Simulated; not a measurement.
# The cost of calculations on ZnGeAs2

The system is a periodic cell of composition ZnGeAs2. A run at the HSE06 level (64 atoms, 1×1×1 k mesh) needed 55 s, on one NVIDIA GB300 GPU and 8 threads of an Arm Neoverse V2. Every run below took under a minute.

Cell: 64 atoms, space group I-42d, edges of 11.309, 11.309 and 11.184 Å, angles of 90°, 22.35 Å³ per atom. Single points with forces, populations and analysis of states, run with an electronic-structure code. Settings: a 1×1×1 k mesh; no spin polarisation. Hardware for each run: one NVIDIA GB300 GPU and 8 threads of an Arm Neoverse V2.

| Method | Basis | Gap (eV) | Largest force (eV/Å) | Wall time | Notes |
| --- | --- | --- | --- | --- | --- |
| PBEsol | PAW, 420 eV | 0.14 | 0.149 | 3.8 s | also stress |
| r²SCAN | PAW, 500 eV | 0.63 | 0.275 | 6.2 s |  |
| HSE06 | PAW, 420 eV | 1.15 | 0.424 | 55 s |  |

No ratio to PBEsol is drawn for r²SCAN or HSE06, since the runs differ in settings. The gap is 1.01 eV wider with HSE06 than with PBEsol.

The HSE06 run was launched with `dft run in.yaml --threads 8 --pin off --max-ram 118750MiB --runs-dir r --events-out ev --progress --plain --backend cuda --devices 0,`.

Times are wall-clock times, each measured once on a host shared with other jobs, which makes it rough. Other jobs may have used the GPU too. The times of the program are those of a development build of December 2026. Gaps are read on the k mesh, which can miss the band edges. The results hold for the settings shown, and need not be converged.
